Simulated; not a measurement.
# How long does CCSD(T) take for CF2I?

CF2I has 4 atoms, and is taken here with a charge of +1 and with spin multiplicity 1. A run at the CCSD(T)/def2-TZVPP level (143 basis functions) needed 33 s, on 2 threads of an Intel Xeon Platinum 8259CL (Cascade Lake). Every run below took under a minute.

Neighbour distances: I–F 2.10 Å, C–F 1.21 to 1.54 Å. Single points, run with an electronic-structure code. Settings: def2-TZVPP (143 functions); core potential. Hardware for each run: 2 threads of an Intel Xeon Platinum 8259CL (Cascade Lake).
- PBE-D4: 1.2 s; energy −534.87007 hartree
- r²SCAN-D4: 2.2 s; energy −535.11266 hartree
- B3LYP-D4: 1.6 s; energy −535.20182 hartree
- PBE0-D4: 1.6 s; energy −534.87639 hartree, HOMO–LUMO gap 3.10 eV
- ωB97M-V: 5.5 s; energy −535.03445 hartree
- CCSD(T) (7 frozen orbitals): 33 s; energy −534.15417 hartree, correlation energy −1.12269 hartree

With matching settings and hardware, r²SCAN-D4 took about 1.8 times as long as PBE-D4, ωB97M-V about 4.4 times and CCSD(T) about 26 times.

The CCSD(T) run was launched with `dft run in.yaml --threads 2 --pin off --events-out ev --progress --plain --max-ram 4352MiB`.

Times are wall-clock times, each measured once on a host shared with other jobs, which makes it rough. The times of the program are those of a development build of December 2026. Unless noted, its times include a search for a lower state from other starts. Results belong to these settings; their convergence is not shown here.
